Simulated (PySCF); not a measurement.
PbO: results and run times by method

PbO has 2 atoms, and is taken here with a charge of +2 and with spin multiplicity 1. A run at the CAM-B3LYP level (40 basis functions) finished in 0.60 s in PySCF, on 2 threads of an Arm Neoverse V1, building on an earlier run. Every run below took under ten seconds.

No bond of normal length joins Pb and O, which come within 2.65 Å. Single points with forces, run with PySCF 2.14.0. Settings: Pb def2-SVP with ECP60, O def2-SVP (40 functions); density fitting; started from an earlier run. Hardware for each run: 2 threads of an Arm Neoverse V1.

Method     Energy (hartree)  HOMO–LUMO gap (eV)  Wall time
revPBE     −267.06562        –                   3.9 s
M06-L      −267.13363        0.26                0.80 s
CAM-B3LYP  −266.94223        5.99                0.60 s
TPSSh      −266.94431        0.93                0.60 s

No ratio to revPBE is drawn for M06-L, CAM-B3LYP or TPSSh, because of a start from an earlier run.

The CAM-B3LYP run was launched with:
    OMP_NUM_THREADS=2 python run.py

Each time is the wall time of a single run on a shared host, where other jobs can slow it. The results hold for the settings shown, and need not be converged.
